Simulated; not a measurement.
# C3H3KO: results and run times by method

C3H3KO has 8 atoms, and is taken here as neutral and with spin multiplicity 1. A run at the r²SCAN-D4/def2-SVP level (95 basis functions) took 2.8 s, on 2 threads of an Intel Xeon at 2.5 GHz (Skylake/Cascade Lake).

Neighbour distances include: K–O 2.32 Å, K–C 2.53 to 3.30 Å, C–O 1.39 to 1.49 Å, C–C 1.35 to 1.47 Å. Single points, run with an electronic-structure code. Hardware for each run: 2 threads of an Intel Xeon at 2.5 GHz (Skylake/Cascade Lake).

| Method | Basis | Energy (hartree) | HOMO–LUMO gap (eV) | Wall time | Notes |
| --- | --- | --- | --- | --- | --- |
| r²SCAN-D4 | def2-SVP (95 functions) | −790.80627 | 2.05 | 2.8 s | no search from other starts |
| HF | STO-3G (36 functions) | −780.75335 | – | 0.45 s |  |

No cost ratio is given, since the runs differ in settings.

The r²SCAN-D4/def2-SVP run was launched with `dft run input.yaml --threads 2 --pin off --max-ram 4350MiB --events-out events.jsonl --progress --plain --runs-dir runs`.

Each time is the wall time of a single run on a host shared with other jobs, which makes it rough. The program was a development build of December 2026, and later builds may differ in speed. Unless noted, its times include a search for a lower state from other starts. The results hold for the settings shown, and need not be converged.
